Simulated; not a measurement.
# The cost of calculations on C5H5Cl2F

C5H5Cl2F (SMILES FC1CC1=CC(Cl)Cl) has 13 atoms, and is taken here as neutral and with spin multiplicity 1. A run at the r²SCAN-D4/def2-SVP level (145 basis functions) took 2.2 s, on 4 threads of an Arm Neoverse V1. Every run below took under ten seconds.

Neighbour distances: C–Cl 1.78 to 1.79 Å, C–F 1.37 Å, C–C 1.31 to 1.51 Å, C–H 1.08 to 1.09 Å. Single points, computed with an electronic-structure code. Hardware for each run: 4 threads of an Arm Neoverse V1.
- r²SCAN-D4 (def2-SVP, 145 functions; no search from other starts): 2.2 s; energy −1212.97918 hartree
- HF (STO-3G, 53 functions): 0.22 s; energy −1197.03441 hartree

No cost ratio is given, since the runs differ in settings.

The r²SCAN-D4/def2-SVP run was launched with `dft run input.yaml --threads 4 --pin off --max-ram 7830MiB --events-out events.jsonl --progress --plain --runs-dir runs`.

Times are wall-clock times, each measured once on a host shared with other jobs, which makes it rough. The program was a development build of December 2026, and later builds may differ in speed. Unless noted, its times include a search for a lower state from other starts. Results belong to these settings; their convergence is not shown here.
